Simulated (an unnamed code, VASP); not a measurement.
# What PBE and r²SCAN cost for LaScP2

The system is a crystal of composition LaScP2. A run at the r²SCAN level (4 atoms, 8×8×8 k mesh) took 16 s in the unnamed code, on 2 threads of an Arm Neoverse V1.

Cell: 4 atoms, space group R-3m, edges of 6.956 Å, angles of 33.8°, 23.15 Å³ per atom. Single points with forces, stress and bands on a path, computed with the unnamed code. Settings: an 8×8×8 k mesh; no spin polarisation. Hardware for each run: 2 threads of an Arm Neoverse V1.
- PBE (plane waves to 420 eV with PAW): 7.6 s; no gap, pressure −0.6 GPa
- r²SCAN (plane waves to 500 eV with PAW): 16 s; no gap, pressure 0.0 GPa

No ratio is drawn from the two times, since the runs differ in settings.

Starting cell: 4 atoms, space group R-3m, edges of 6.932 Å, angles of 33.8°, 23.00 Å³ per atom. Relaxation of cell and atoms, run with VASP 6.6.1. Settings: plane waves to 550 eV with PAW (La, P, Sc_sv); a 6×6×6 k mesh; no spin polarisation. r²SCAN result: relaxed volume 23.15 Å³/atom, no gap.

The r²SCAN (unnamed code) run was launched with `dft run input.yaml --threads 2 --pin off --max-ram 2211MiB --backend cpu --events-out ev --progress --plain --runs-dir out`.

Each time is the wall time of a single run on a host shared with other jobs, which makes it rough. The unnamed code was a development build of December 2026, and later builds may differ in speed. The results hold for the settings shown, and need not be converged.
